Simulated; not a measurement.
# How long does HSE06 take for Mg5Zn3O8?

The system is a periodic cell of composition Mg5Zn3O8. A run at the HSE06 level (96 atoms, 1×1×1 shifted k mesh) took 50 s, on one NVIDIA H100 GPU and 4 threads of an AMD EPYC 7R13 (Zen 3). Every run below took under a minute.

Cell: 96 atoms, space group P1, edges of 9.788, 11.317 and 10.263 Å, angles of 90°, 11.84 Å³ per atom. Single point with forces, populations, fields on a grid and analysis of states, run with an electronic-structure code. Settings: plane waves to 420 eV with PAW; a 1×1×1 shifted k mesh; no spin polarisation; symmetry off. HSE06 took 50 s on one NVIDIA H100 GPU and 4 threads of an AMD EPYC 7R13 (Zen 3). Result: gap 4.86 eV, largest force 0.162 eV/Å.

Starting cell: 96 atoms, space group P1, edges of 9.824, 11.343 and 10.194 Å, angles of 90°, 11.83 Å³ per atom. Relaxation of the atoms and part of the cell, computed with an electronic-structure code. Further output: populations and fields on a grid. Settings: plane waves to 420 eV with PAW; a 1×1×1 shifted k mesh; no spin polarisation; symmetry off. PBEsol took 12 s on one NVIDIA H100 GPU and 4 threads of an AMD EPYC 7R13 (Zen 3). Result: relaxed volume 11.84 Å³/atom, gap 3.07 eV.

The HSE06 run was launched with `dft run in.yaml --threads 4 --pin off --max-ram 38950MiB --runs-dir r --events-out ev --progress --plain --backend cuda --devices 0, --max-vram 37GiB`.

Each time is the wall time of a single run on a host shared with other jobs, which makes it rough. Other jobs may have used the GPU too. The times of the program are those of a development build of December 2026. Gaps are read on the k mesh, which can miss the band edges. The results hold for the settings shown, and need not be converged.
